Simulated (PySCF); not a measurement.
# Timings for C6H10S: mPW1PW91 and PBE0

C6H10S (SMILES C=CCC1CCS1) has 17 atoms, and is taken here as neutral and with spin multiplicity 1. An NMR calculation at the PBE0/pcSseg-0 level (87 basis functions) finished in 11 s in PySCF, on 1 thread of an Intel Xeon at 2.7 GHz. Every run below took under a minute.

Neighbour distances: C–S 1.83 to 1.85 Å, C–C 1.32 to 1.53 Å, C–H 1.08 to 1.09 Å. NMR calculations, run with PySCF 2.14.0 (with in-house routines). Settings: density fitting. Each one ran with 1 thread of an Intel Xeon at 2.7 GHz.

| Method | Basis | Mean C shielding (ppm) | Mean H shielding (ppm) | HOMO–LUMO gap (eV) | Wall time |
| --- | --- | --- | --- | --- | --- |
| PBE0 | pcSseg-0 (87 functions) | 124.7 | 29.75 | 6.44 | 11 s |
| mPW1PW91 | pcSseg-1 (176 functions) | 116.2 | 28.14 | 6.16 | 33 s |

No ratio is drawn from the two times, since the runs differ in settings.

Times are wall-clock times, each measured once on a host shared with other jobs, which makes it rough. The results hold for the settings shown, and need not be converged.
